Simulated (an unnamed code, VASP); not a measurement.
# The cost of calculations on GaB2Sb3

The system is a crystal of composition GaB2Sb3. A run at the HSE06 level (6 atoms, 6×6×2 k mesh) took 2.0 min in the unnamed code, on 4 threads of an Arm Neoverse V1.

Cell: 6 atoms, space group P3m1, edges of 3.906, 3.906 and 9.726 Å, angles of 90°, 90° and 120°, 21.42 Å³ per atom. Single points with forces, stress and bands on a path, run with the unnamed code. Settings: no spin polarisation. Hardware for each run: 4 threads of an Arm Neoverse V1.
- PBE (plane waves to 420 eV with PAW; 12×12×4 mesh): 16 s; no gap, pressure 1.6 GPa, largest force 0.235 eV/Å
- r²SCAN (plane waves to 500 eV with PAW; 12×12×4 mesh): 27 s; no gap, pressure 0.0 GPa, largest force 0.017 eV/Å
- HSE06 (plane waves to 420 eV with PAW; 6×6×2 mesh): 2.0 min; gap 0.32 eV, pressure −0.7 GPa, largest force 0.129 eV/Å

No ratio to PBE is drawn for r²SCAN or HSE06, since the runs differ in settings.

Starting cell: 6 atoms, space group P3m1, edges of 3.926, 3.926 and 9.818 Å, angles of 90°, 90° and 120°, 21.84 Å³ per atom. Relaxation of cell and atoms, run with VASP 6.6.1. Settings: plane waves to 550 eV with PAW (B, Ga_d, Sb); a 12×12×2 k mesh; no spin polarisation; r²SCAN. Result: relaxed volume 21.49 Å³/atom, no gap.

r²SCAN includes a first relaxation with PBE.

The HSE06 run was launched with `dft run input.yaml --threads 4 --pin off --max-ram 6451MiB --backend cpu --events-out ev --progress --plain --runs-dir out`.

Each time is the wall time of a single run on a shared host, where other jobs can slow it. The times of the unnamed code are those of a development build of December 2026. Gaps are read on the k mesh, which can miss the band edges. Results belong to these settings; their convergence is not shown here.
